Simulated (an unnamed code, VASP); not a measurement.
RhC2 at 2 levels of theory: results, times and hardware

The system is a crystal of composition RhC2. A relaxation of cell and atoms at the r²SCAN level (3 atoms, 6×6×6 k mesh) finished in 7.3 s in the unnamed code, on 1 thread of an Arm Neoverse V2.

Starting cell: 3 atoms, space group Fm-3m, edges of 3.564 Å, angles of 60°, 10.67 Å³ per atom. Relaxation of cell and atoms, computed with the unnamed code. Settings: plane waves to 500 eV with PAW; a 6×6×6 k mesh; no spin polarisation. r²SCAN took 7.3 s on 1 thread of an Arm Neoverse V2. Result: relaxed volume 9.92 Å³/atom, no gap.

Another cell: 3 atoms, space group Fm-3m, edges of 3.452 Å, angles of 60°, 9.70 Å³ per atom. Single point, computed with VASP 6.6.1. Settings: plane waves to 520 eV with PAW (C, Rh_pv); an 18×18×18 k mesh; no spin polarisation; PBEsol. Result: no gap, pressure 0.1 GPa.

The r²SCAN run was launched with:
    dft run input.yaml --threads 1 --pin off --max-ram 2560MiB --backend cpu --events-out ev --progress --plain --runs-dir out

Each time is the wall time of a single run on a shared host, where other jobs can slow it. The unnamed code was a development build of December 2026, and later builds may differ in speed. The results hold for the settings shown, and need not be converged.
